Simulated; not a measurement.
# How long does PBE0 take for AsO?

AsO has 2 atoms, and is taken here with a charge of −1 and with spin multiplicity 1. A geometry optimisation at the PBE0/def2-TZVPD level (94 basis functions) finished in 12 s, on 1 thread of an Arm Neoverse V1. Every run below took under a minute.

Neighbour distances at the start: As–O 1.72 Å. Geometry optimisation, computed with an electronic-structure code. Settings: def2-TZVPD (94 functions). PBE0 took 12 s on 1 thread of an Arm Neoverse V1. Result: energy −2310.74592 hartree.

Another geometry was used too. Neighbour distances: As–O 1.62 Å. Single point, computed with an electronic-structure code. Settings: pcseg-2 (73 functions). B3LYP-D4 took 0.92 s on 2 threads of an AMD EPYC 7R13 (Zen 3). Result: energy −2311.18515 hartree.

The PBE0/def2-TZVPD run was launched with `dft run in.yaml --threads 1 --pin off --events-out ev --progress --plain --max-ram 2176MiB`.

Each time is the wall time of a single run on a shared host, where other jobs can slow it. The times of the program are those of a development build of December 2026. Unless noted, its times include a search for a lower state from other starts. Results belong to these settings; their convergence is not shown here.
